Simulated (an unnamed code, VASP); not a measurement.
# Timings for HfPdSe4: PBE, HSE06 and more

The system is a crystal of composition HfPdSe4. A run at the HSE06 level (6 atoms, 6×6×2 k mesh) finished in 15 min in the unnamed code, on 4 threads of an Intel Xeon Platinum 8259CL (Cascade Lake).

Cell: 6 atoms, space group P-3m1, edges of 3.755, 3.755 and 13.430 Å, angles of 90°, 90° and 120°, 27.34 Å³ per atom. Single points, computed with the unnamed code. Settings: no spin polarisation.
- PBE (plane waves to 420 eV with PAW; 6×6×2 mesh; also forces and stress): 3.5 s on 4 threads of an Intel Xeon Platinum 8259CL (Cascade Lake); gap 0.55 eV, pressure 0.1 GPa, largest force 0.018 eV/Å
- r²SCAN (plane waves to 500 eV with PAW; 12×12×4 mesh; started from an earlier run; also bands on a path): 68 s on 1 thread of an AMD EPYC 9R45 (Zen 5); gap 0.87 eV
- HSE06 (plane waves to 420 eV with PAW; 6×6×2 mesh; also forces, stress, bands on a path, DOS, populations and fields on a grid): 15 min on 4 threads of an Intel Xeon Platinum 8259CL (Cascade Lake); gap 1.15 eV, pressure −1.9 GPa, largest force 0.373 eV/Å

No ratio to PBE is drawn for r²SCAN or HSE06, since the runs differ in hardware or settings. From PBE to HSE06 the gap goes from 0.55 to 1.15 eV.

The cell is the same as above. Single points with forces and stress, run with VASP 6.6.1. Settings: plane waves to 520 eV with PAW (Hf_pv, Pd, Se); no spin polarisation.
- PBE (6×6×2 mesh): gap 0.56 eV, pressure −0.1 GPa, largest force 0.050 eV/Å
- r²SCAN (12×12×4 mesh): gap 0.88 eV, pressure −1.6 GPa, largest force 0.286 eV/Å
- HSE06 (6×6×2 mesh; PRECFOCK = Fast): gap 1.14 eV, pressure −2.4 GPa, largest force 0.379 eV/Å

From PBE to HSE06 the gap goes from 0.56 to 1.14 eV.

The HSE06 (unnamed code) run was launched with `dft run input.yaml --threads 4 --pin off --max-ram 8192MiB --backend cpu --events-out ev --progress --plain --runs-dir out`.

Each time is the wall time of a single run on a host shared with other jobs, which makes it rough. The times of the unnamed code are those of a development build of December 2026. Gaps are read on the k mesh, which can miss the band edges. Results belong to these settings; their convergence is not shown here.
